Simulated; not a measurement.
# How long does CCSD(T) take for C6H6F2?

C6H6F2 (SMILES FC1=CC(F)CC=C1) has 14 atoms, and is taken here as neutral and with spin multiplicity 1. A run at the CCSD(T)/def2-SVP level (142 basis functions) needed 2.3 min, on 2 threads of an AMD EPYC (Zen 3). Every run below took under five minutes.

Neighbour distances: C–F 1.34 to 1.40 Å, C–C 1.34 to 1.53 Å, C–H 1.09 to 1.11 Å. Single points, computed with an electronic-structure code. Each one ran with 2 threads of an AMD EPYC (Zen 3).
- MP2 (def2-TZVPP, 332 functions; 8 frozen orbitals): 44 s; energy −431.16132 hartree, correlation energy −1.45013 hartree
- CCSD(T) (def2-SVP, 142 functions; 8 frozen orbitals): 2.3 min; energy −430.45253 hartree, correlation energy −1.24583 hartree

No ratio is drawn from the two times, since the runs differ in settings.

Another geometry was used too. Neighbour distances: C–F 1.35 to 1.40 Å, C–C 1.33 to 1.53 Å, C–H 1.08 to 1.10 Å. Single point, run with an electronic-structure code. Settings: def2-SVP (142 functions); no search from other starts. r²SCAN-D4 took 8.1 s on 2 threads of an AMD EPYC (Zen 3). Result: energy −431.34923 hartree, HOMO–LUMO gap 3.95 eV.

The CCSD(T)/def2-SVP run was launched with `dft run input.yaml --threads 2 --pin off --max-ram 5220MiB --events-out events.jsonl --progress --plain --runs-dir runs`.

Times are wall-clock times, each measured once on a shared host, where other jobs can slow it. The times of the program are those of a development build of December 2026. Unless noted, its times include a search for a lower state from other starts. Results belong to these settings; their convergence is not shown here.
